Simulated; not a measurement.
# How long does CCSD(T) take for Si7H7?

Si7H7 has 14 atoms, and is taken here with a charge of −1 and with spin multiplicity 1. A run at the CCSD(T)/def2-SVPD level (224 basis functions) needed 2.4 min, on 4 threads of an Intel Xeon at 2.5 GHz, building on an earlier run. Every run below took under five minutes.

Neighbour distances: Si–Si 2.21 to 2.63 Å, Si–H 1.51 to 1.57 Å. Single points, computed with an electronic-structure code. Settings: no search from other starts; started from an earlier run. Each run used 4 threads of an Intel Xeon at 2.5 GHz.

| Method | Basis | Energy (hartree) | Correlation energy (hartree) | HOMO–LUMO gap (eV) | Wall time | Notes |
| --- | --- | --- | --- | --- | --- | --- |
| PBE-D4 | def2-TZVPD (364 functions) | −2029.72025 | – | 1.72 | 19 s | also forces |
| B97M-V | def2-TZVPD (364 functions) | −2030.21875 | – | 1.94 | 53 s |  |
| r²SCAN-D4 | def2-TZVPD (364 functions) | −2030.53923 | – | 1.92 | 30 s |  |
| BHLYP-D4 | def2-TZVPD (364 functions) | −2030.70884 | – | 4.34 | 38 s |  |
| PBE0-D4 | def2-TZVPD (364 functions) | −2029.89629 | – | 3.03 | 35 s |  |
| CCSD(T) | def2-SVPD (224 functions) | −2026.73842 | −0.87389 | – | 2.4 min | 35 frozen orbitals |

No ratio to PBE-D4/def2-TZVPD is drawn for the higher levels, since the runs differ in settings.

The CCSD(T)/def2-SVPD run was launched with `dft run in.yaml --threads 4 --pin off --events-out ev --progress --plain --max-ram 4787MiB`.

Times are wall-clock times, each measured once on a host shared with other jobs, which makes it rough. The program was a development build of December 2026, and later builds may differ in speed. The results hold for the settings shown, and need not be converged.
